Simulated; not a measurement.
# BGeSi2H9 at 3 levels of theory: results, times and hardware

BGeSi2H9 (SMILES [BH2][GeH]([SiH3])[SiH3]) has 13 atoms, and is taken here as neutral and with spin multiplicity 1. A run at the CCSD(T)/def2-SVP level (127 basis functions) finished in 8.1 s, on 2 threads of an Intel Xeon 6975P-C (Granite Rapids). Every run below took under ten seconds.

Neighbour distances include: Ge–Si 2.41 Å, B–Ge 2.05 Å, Ge–H 1.55 Å, Si–H 1.49 Å. Single points, run with an electronic-structure code. Hardware for each run: 2 threads of an Intel Xeon 6975P-C (Granite Rapids).

| Method | Basis | Energy (hartree) | Correlation energy (hartree) | Wall time | Notes |
| --- | --- | --- | --- | --- | --- |
| MP2 | def2-TZVPP (289 functions) | −2683.77649 | −0.62068 | 6.9 s | 20 frozen orbitals |
| CCSD(T) | def2-SVP (127 functions) | −2683.26570 | −0.60753 | 8.1 s | 20 frozen orbitals |

No ratio is drawn from the two times, since the runs differ in settings.

Another geometry was used too. Neighbour distances include: Ge–Si 2.35 to 2.36 Å, B–Ge 1.99 Å, Ge–H 1.53 Å, Si–H 1.46 to 1.47 Å. Single point, run with an electronic-structure code. Settings: def2-SVP (127 functions); no search from other starts. r²SCAN-D4 took 1.9 s on 2 threads of an Intel Xeon 6975P-C (Granite Rapids). Result: energy −2685.66030 hartree, HOMO–LUMO gap 4.16 eV.

The CCSD(T)/def2-SVP run was launched with `dft run input.yaml --threads 2 --pin off --max-ram 5220MiB --events-out events.jsonl --progress --plain --runs-dir runs`.

Each time is the wall time of a single run on a host shared with other jobs, which makes it rough. The program was a development build of December 2026, and later builds may differ in speed. Unless noted, its times include a search for a lower state from other starts. Results belong to these settings; their convergence is not shown here.
